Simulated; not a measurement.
# What r²SCAN and HSE06 cost for TiGa31As32

The system is a supercell of composition TiGa31As32 with a charge of +2 per cell. A run at the HSE06 level (64 atoms, 1×1×1 shifted k mesh) took 1.7 min, on one NVIDIA H100 GPU and 11 threads of an AMD EPYC 7R13 (Zen 3).

Cell: 64 atoms, edges of 11.320 Å, angles of 90°, 22.67 Å³ per atom. Single points with forces, populations and analysis of states, computed with an electronic-structure code. Settings: a 1×1×1 shifted k mesh; spin-polarised; symmetry off. Each one ran with one NVIDIA H100 GPU and 11 threads of an AMD EPYC 7R13 (Zen 3).
- r²SCAN (plane waves to 500 eV with PAW): 12 s; gap 0.04 eV, largest force 0.192 eV/Å, net moment 0.94 μB
- HSE06 (plane waves to 420 eV with PAW): 1.7 min; largest force 0.189 eV/Å

No ratio is drawn from the two times, since the runs differ in settings. At one k point in this cell, the results of HSE06 may be off.

The HSE06 run was launched with `dft run in.yaml --threads 11 --pin off --max-ram 112100MiB --runs-dir r --events-out ev --progress --plain --backend cuda --devices 0, --max-vram 75GiB`.

Times are wall-clock times, each measured once on a host shared with other jobs, which makes it rough. Other jobs may have used the GPU too. The program was a development build of December 2026, and later builds may differ in speed. With spin, its times can include a search for a lower state. Gaps lie between the cell's highest filled and lowest empty level on the k mesh. The results hold for the settings shown, and need not be converged.
